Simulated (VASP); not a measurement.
# C: elastic tensor

C, P6_3/mmc (no. 194), 4 atoms in the cell. PBE with D3(BJ), elastic tensor by finite differences; PAW potentials C (PBE set).

Geometry: relaxed with this functional.

## Input

INCAR:
```
PREC = Accurate
ENCUT = 880
EDIFF = 1E-8
ISMEAR = 1
SIGMA = 0.2
LREAL = F
LASPH = T
ALGO = Normal
NELM = 120
LWAVE = F
LCHARG = F
GGA = PE
IVDW = 12
IBRION = 6
NFREE = 2
POTIM = 0.015
NSW = 1
ISIF = 3
KPAR = 4
```

KPOINTS:
```
Automatic mesh
0
Gamma
  30 30 10
  0 0 0
```

POSCAR:
```
C
1.0
    2.4648521930      0.0000000000      0.0000000000
   -1.2324260965      2.1346246157      0.0000000000
    0.0000000000      0.0000000000      6.6737938335
C
4
Direct
    0.0000000000      0.0000000000      0.2500000000
    0.0000000000      0.0000000000      0.7500000000
    0.3333333333      0.6666666667      0.2500000000
    0.6666666667      0.3333333333      0.7500000000
```

Commands:
```
cat potpaw_PBE.64/C/POTCAR > POTCAR
mpirun -np 4 vasp_std > vasp.out
```

## Result

- Bulk modulus (GPa): 167.6
- Shear modulus (GPa): 117.9
- Young's modulus (GPa): 286.6
- Poisson's ratio: 0.215

Elastic tensor (GPa):

|  | xx | yy | zz | yz | xz | xy |
|---|---|---|---|---|---|---|
| xx | 1105.8 | 223.4 | -2.4 | -0.0 | 0.0 | -0.0 |
| yy | 223.4 | 1105.8 | -2.4 | 0.0 | 0.0 | 0.0 |
| zz | -2.4 | -2.4 | 39.0 | 0.0 | 0.0 | -0.0 |
| yz | -0.0 | 0.0 | 0.0 | 4.5 | 0.0 | 0.0 |
| xz | 0.0 | 0.0 | 0.0 | 0.0 | 4.5 | 0.0 |
| xy | -0.0 | 0.0 | -0.0 | 0.0 | 0.0 | 441.2 |

Pressure term: the cell is under a pressure of 0.26 GPa, the mean of the first three numbers on the first "in kB" line of OUTCAR. VASP's IBRION = 6 tables leave the pressure out of the nine constants of the upper-left block (C11, C12, …, C33). This is a convention, and it matters only for a stressed cell: the moduli and the test of stability need the slopes of stress against strain, which include it. So 0.26 GPa was added to those nine, and the others, such as C44, are unchanged. That makes C11 1105.8 GPa in place of 1105.6.

Limits: smearing widths are judged against 0.2 eV, not against zero width; the cell was relaxed beforehand at a higher cutoff and on a dense mesh; whether these settings would do for relaxing it wasn't tried.

VASP 6.6.1 took 1644 s on 4 cores (Intel Xeon 6975P-C (Granite Rapids)), a shared host.
